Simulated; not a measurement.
# How long does CCSD(T) take for C6H8O?

C6H8O (SMILES C=CC1(C=O)CC1) has 15 atoms, and is taken here as neutral and with spin multiplicity 1. A run at the CCSD(T)/def2-SVP level (138 basis functions) took 58 s, on 2 threads of an Intel Xeon Platinum 8375C (Ice Lake). Every run below took under a minute.

Neighbour distances: C–O 1.21 Å, C–C 1.34 to 1.54 Å, C–H 1.09 to 1.12 Å. Single points, run with an electronic-structure code. Hardware for each run: 2 threads of an Intel Xeon Platinum 8375C (Ice Lake).

| Method | Basis | Energy (hartree) | Correlation energy (hartree) | Wall time | Notes |
| --- | --- | --- | --- | --- | --- |
| MP2 | def2-TZVPP (329 functions) | −307.98877 | −1.20910 | 27 s | 7 frozen orbitals |
| CCSD(T) | def2-SVP (138 functions) | −307.52056 | −1.08380 | 58 s | 7 frozen orbitals |

No ratio is drawn from the two times, since the runs differ in settings.

Another geometry was used too. Neighbour distances: C–O 1.20 Å, C–C 1.32 to 1.53 Å, C–H 1.08 to 1.11 Å. Single point, computed with an electronic-structure code. Settings: def2-SVP (138 functions); no search from other starts. r²SCAN-D4 took 3.3 s on 2 threads of an Intel Xeon Platinum 8375C (Ice Lake). Result: energy −308.20607 hartree, HOMO–LUMO gap 4.46 eV.

The CCSD(T)/def2-SVP run was launched with `dft run input.yaml --threads 2 --pin off --max-ram 5220MiB --events-out events.jsonl --progress --plain --runs-dir runs`.

Times are wall-clock times, each measured once on a shared host, where other jobs can slow it. The times of the program are those of a development build of December 2026. Unless noted, its times include a search for a lower state from other starts. Results belong to these settings; their convergence is not shown here.
